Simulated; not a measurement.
# Al2Sb2: results and run times by method

Al2Sb2 has 4 atoms, and is taken here with a charge of −1 and with spin multiplicity 2. A run at the PBE0-D4/def2-TZVPD level (198 basis functions) needed 9.0 s, on 4 threads of an Arm Neoverse V1. Every run below took under a minute.

Neighbour distances: Sb–Sb 2.67 Å, Al–Sb 2.86 Å. Single points, computed with an electronic-structure code. Settings: def2-TZVPD (198 functions); unrestricted; no search from other starts; core potential. Hardware for each run: 4 threads of an Arm Neoverse V1.
- PBE-D4 (started from an earlier run): 4.1 s; energy −965.23902 hartree
- r²SCAN-D4 (started from an earlier run): 12 s; energy −965.63199 hartree
- PBE0-D4: 9.0 s; energy −965.29588 hartree

No ratio to PBE-D4 is drawn for r²SCAN-D4 or PBE0-D4, because of different settings or a start from an earlier run. The highest filled level lies above zero in at least one run, where the extra charge is then held only by the finite basis.

The PBE0-D4 run was launched with `dft run in.yaml --threads 4 --pin off --events-out ev --progress --plain --max-ram 4787MiB`.

Times are wall-clock times, each measured once on a shared host, where other jobs can slow it. The program was a development build of December 2026, and later builds may differ in speed. Results belong to these settings; their convergence is not shown here.
